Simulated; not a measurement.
# Ga2N2H6Cl2: results and run times by method

Ga2N2H6Cl2 (SMILES [NH2+]=[Ga-]([Cl])[GaH-]([NH3+])[Cl]) has 12 atoms, and is taken here as neutral and with spin multiplicity 1. A run at the r²SCAN-D4/def2-SVP level (158 basis functions) took 5.7 s, on 2 threads of an Arm Neoverse V1. Every run below took under ten seconds.

Neighbour distances include: Ga–Ga 2.48 Å, Ga–Cl 2.09 to 2.16 Å, Ga–N 1.85 to 2.24 Å, Ga–H 1.59 Å. Single points, run with an electronic-structure code. Each one ran with 2 threads of an Arm Neoverse V1.

| Method | Basis | Energy (hartree) | HOMO–LUMO gap (eV) | Wall time | Notes |
| --- | --- | --- | --- | --- | --- |
| r²SCAN-D4 | def2-SVP (158 functions) | −4882.41458 | 4.66 | 5.7 s | no search from other starts |
| HF | STO-3G (70 functions) | −4822.12243 | – | 1.0 s |  |

No ratio is drawn from the two times, since the runs differ in settings.

The r²SCAN-D4/def2-SVP run was launched with `dft run input.yaml --threads 2 --pin off --max-ram 6090MiB --events-out events.jsonl --progress --plain --runs-dir runs`.

Times are wall-clock times, each measured once on a shared host, where other jobs can slow it. The program was a development build of December 2026, and later builds may differ in speed. Unless noted, its times include a search for a lower state from other starts. Results belong to these settings; their convergence is not shown here.
